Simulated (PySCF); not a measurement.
# How long does B3LYP take for C4H7FSi?

C4H7FSi (SMILES FC=CC1C[SiH2]1) has 13 atoms, and is taken here as neutral and with spin multiplicity 1. An NMR calculation at the B3LYP/pcSseg-1 level (144 basis functions) took 22 s in PySCF, on 1 thread of an Arm Neoverse N1. Every run below took under a minute.

Neighbour distances include: Si–C 1.86 to 1.89 Å, C–F 1.33 Å, C–C 1.33 to 1.54 Å, Si–H 1.48 Å. NMR calculations, run with PySCF 2.14.0 (with in-house routines). Settings: pcSseg-1 (144 functions); density fitting.
- KT3: 30 s on 1 thread of an Arm Neoverse N1; mean C shielding 116.2 ppm, mean H shielding 28.51 ppm, HOMO–LUMO gap 4.51 eV
- PBE: 29 s on 1 thread of an Arm Neoverse N1; mean C shielding 109.2 ppm, mean H shielding 28.29 ppm, HOMO–LUMO gap 4.45 eV
- B3LYP: 22 s on 1 thread of an Arm Neoverse N1; mean C shielding 108.3 ppm, mean H shielding 28.54 ppm, HOMO–LUMO gap 5.98 eV
- PBE0: 14 s on 1 thread of an Arm Neoverse V1; mean C shielding 114.0 ppm, mean H shielding 28.38 ppm, HOMO–LUMO gap 6.39 eV

At the same numerical settings on the same kind of machine, B3LYP took about 0.77 times as long as PBE. A ratio under one can come from fewer iterations or a quieter host. No ratio to PBE is drawn for PBE0, since the runs differ in hardware.

Each time is the wall time of a single run on a host shared with other jobs, which makes it rough. Results belong to these settings; their convergence is not shown here.
